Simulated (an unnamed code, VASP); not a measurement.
# How long does r²SCAN take for Cs2MoS4?

The system is a crystal of composition Cs2MoS4. A relaxation of cell and atoms at the r²SCAN+rVV10 level (7 atoms, 4×4×6 k mesh) took 1.7 min in the unnamed code, on 4 threads of an Arm Neoverse N1.

Starting cell: 7 atoms, space group P4/mmm, edges of 7.887, 7.887 and 4.037 Å, angles of 90°, 35.88 Å³ per atom. Relaxation of cell and atoms, run with the unnamed code. Settings: plane waves to 500 eV with PAW; a 4×4×6 k mesh; no spin polarisation. r²SCAN+rVV10 took 1.7 min on 4 threads of an Arm Neoverse N1. Result: relaxed volume 36.85 Å³/atom, no gap.

The cell is the same as at the start above. Single point with forces and stress, run with VASP 6.6.1. Settings: plane waves to 500 eV with PAW (Cs_sv, Mo_sv, S); a 4×4×6 k mesh; no spin polarisation; PBEsol. Result: no gap, pressure 0.0 GPa.

The r²SCAN+rVV10 run was launched with `dft run input.yaml --threads 4 --pin off --max-ram 4608MiB --backend cpu --events-out ev --progress --plain --runs-dir out`.

Times are wall-clock times, each measured once on a shared host, where other jobs can slow it. The times of the unnamed code are those of a development build of December 2026. The results hold for the settings shown, and need not be converged.
